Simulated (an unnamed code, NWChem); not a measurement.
# How long does CCSD(T) take for C2H4AgNO?

C2H4AgNO (SMILES CC#[N+][Ag-][OH]) has 9 atoms, and is taken here as neutral and with spin multiplicity 1. A run at the CCSD(T)/def2-TZVPP level (236 basis functions) needed 63 s in the unnamed code, on 4 threads of an Intel Xeon 6975P-C (Granite Rapids).

Neighbour distances include: Ag–O 1.98 Å, Ag–N 2.04 Å, C–N 1.15 Å, C–C 1.44 Å. Single points, computed with the unnamed code. Settings: core potential. Each one ran with 4 threads of an Intel Xeon 6975P-C (Granite Rapids).

| Method | Basis | Energy (hartree) | Correlation energy (hartree) | HOMO–LUMO gap (eV) | Dipole (D) | Wall time | Notes |
| --- | --- | --- | --- | --- | --- | --- | --- |
| LDA | def2-TZVPP (236 functions) | −353.71344 | – | 2.97 | – | 0.70 s |  |
| revPBE-D4 | def2-TZVPP (236 functions) | −355.69191 | – | 2.95 | – | 1.0 s |  |
| B97M-V | def2-TZVPP (236 functions) | −355.63344 | – | 3.49 | – | 3.6 s |  |
| r²SCAN-D4 | def2-TZVPP (236 functions) | −355.61190 | – | 3.37 | 9.74 | 2.1 s | also forces |
| CAM-B3LYP-D4 | def2-TZVPP (236 functions) | −355.55450 | – | 7.73 | – | 1.6 s |  |
| HSE06-D4 | def2-TZVPP (236 functions) | −355.41484 | – | 4.46 | – | 1.4 s |  |
| PBE0-D4 | def2-TZVPP (236 functions) | −355.42674 | – | 5.24 | – | 1.4 s |  |
| B2PLYP | def2-TZVPP (236 functions) | −355.43316 | – | – | – | 2.7 s | 4 frozen orbitals |
| MP2 | def2-QZVPP (436 functions) | −355.18007 | −1.60382 | – | – | 9.0 s | 4 frozen orbitals |
| RPA@PBE | def2-TZVPP (236 functions) | −355.60374 | −2.11448 | – | – | 5.0 s | 4 frozen orbitals |
| CCSD(T) | def2-TZVPP (236 functions) | −355.05847 | −1.49467 | – | – | 63 s | 4 frozen orbitals |

With matching settings and hardware, B2PLYP/def2-TZVPP took about 2.7 times as long as revPBE-D4/def2-TZVPP, RPA@PBE/def2-TZVPP about 5.0 times and CCSD(T)/def2-TZVPP about 63 times. No ratio to revPBE-D4/def2-TZVPP is drawn for r²SCAN-D4/def2-TZVPP or MP2/def2-QZVPP, since the runs differ in settings.

Neighbour distances include: Ag–O 1.98 Å, Ag–N 2.04 Å, C–N 1.15 Å, C–C 1.44 Å. Single points with forces, run with NWChem 7.3.0. Settings: 3-21G (80 functions). Hardware for each run: 1 thread of an Intel Xeon 6975P-C (Granite Rapids).

| Method | Energy (hartree) | HOMO–LUMO gap (eV) | Dipole (D) |
| --- | --- | --- | --- |
| PBE | −5382.64457 | – | 8.16 |
| HF | −5379.70224 | 10.31 | 11.43 |
| B3LYP | −5383.41817 | 4.25 | 9.05 |

On like hardware and at like settings, B3LYP took about as long as PBE.

The CCSD(T)/def2-TZVPP run was launched with `dft run in.yaml --threads 4 --pin off --events-out ev --progress --plain --max-ram 10444MiB`.

Times are wall-clock times, each measured once on a shared host, where other jobs can slow it. The times of the unnamed code are those of a development build of December 2026. Unless noted, its times include a search for a lower state from other starts. The results hold for the settings shown, and need not be converged.
